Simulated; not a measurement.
The cost of calculations on Bi3

Bi3 has 3 atoms, and is taken here as neutral and with spin multiplicity 2. A run at the CCSD(T)/def2-SVP level (78 basis functions) finished in 5.5 s, on 4 threads of an Arm Neoverse V1, building on an earlier run.

Neighbour distances: Bi–Bi 2.87 to 3.03 Å. Single points, computed with an electronic-structure code. Settings: unrestricted; no search from other starts; core potential; started from an earlier run. Each one ran with 4 threads of an Arm Neoverse V1.

Method     Basis                      Energy (hartree)  Correlation energy (hartree)  Dipole (D)  Wall time  Notes
PBE-D4     def2-TZVP (150 functions)  −644.10297        –                             –           2.7 s
revPBE-D4  def2-TZVP (150 functions)  −644.24894        –                             –           2.6 s
r²SCAN-D4  def2-TZVP (150 functions)  −644.30900        –                             0.47        7.0 s      also forces
HSE06-D4   def2-TZVP (150 functions)  −644.01674        –                             –           3.9 s
PBE0-D4    def2-TZVP (150 functions)  −644.01781        –                             –           3.7 s
ωB97M-V    def2-TZVP (150 functions)  −643.78864        –                             –           12 s
MP2        def2-TZVP (150 functions)  −642.02734        −1.24163                      –           4.1 s      12 frozen orbitals
RPA@PBE    def2-TZVP (150 functions)  −642.27014        −1.55327                      –           6.0 s      12 frozen orbitals
CCSD(T)    def2-SVP (78 functions)    −641.09954        −0.33084                      –           5.5 s      12 frozen orbitals

No ratio to PBE-D4/def2-TZVP is drawn for the higher levels, because of different settings or a start from an earlier run. ⟨S²⟩ of the unrestricted determinant reaches 1.58, against 0.75 for a pure spin state.

Another geometry was used too. Neighbour distances: Bi–Bi 2.92 Å. Single points, run with an electronic-structure code. Settings: def2-TZVP (150 functions); unrestricted; no search from other starts; core potential; started from an earlier run. Hardware for each run: 2 threads of an Intel Xeon 6975P-C (Granite Rapids).

Method    Energy (hartree)  Wall time  Notes
PBE-D4    −644.10056        2.8 s
HF        −640.78565        3.5 s
PBE-QIDH  −643.33558        6.0 s      12 frozen orbitals

No ratio to PBE-D4 is drawn for PBE-QIDH, because of a start from an earlier run. ⟨S²⟩ of the unrestricted determinant reaches 1.68, against 0.75 for a pure spin state.

The CCSD(T)/def2-SVP run was launched with:
    dft run in.yaml --threads 4 --pin off --events-out ev --progress --plain --max-ram 3916MiB

Each time is the wall time of a single run on a shared host, where other jobs can slow it. The times of the program are those of a development build of December 2026. The results hold for the settings shown, and need not be converged.
